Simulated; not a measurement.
# The cost of calculations on BSiH2Cl3

BSiH2Cl3 (SMILES B[Si](Cl)(Cl)Cl) has 7 atoms, and is taken here as neutral and with spin multiplicity 3, which need not be its ground state. A run at the B97/6-31G level (65 basis functions) took 0.90 s, on 4 threads of an Intel Xeon Platinum 8581C (Emerald Rapids). Every run below took under a minute.

Neighbour distances: Si–Cl 2.04 to 2.05 Å, B–Si 2.00 Å, B–H 1.19 Å. Single points, run with an electronic-structure code. Settings: restricted open-shell. Hardware for each run: 4 threads of an Intel Xeon Platinum 8581C (Emerald Rapids).

| Method | Basis | Energy (hartree) | Wall time |
| --- | --- | --- | --- |
| RPBE-D3(BJ) | def2-TZVPP (227 functions) | −1696.10633 | 11 s |
| B97 | 6-31G (65 functions) | −1695.70198 | 0.90 s |

No cost ratio is given, since the runs differ in settings.

The B97/6-31G run was launched with `dft run in.yaml --threads 4 --pin off --events-out ev --progress --plain --max-ram 10444MiB`.

Times are wall-clock times, each measured once on a shared host, where other jobs can slow it. The times of the program are those of a development build of December 2026. Unless noted, its times include a search for a lower state from other starts. The results hold for the settings shown, and need not be converged.
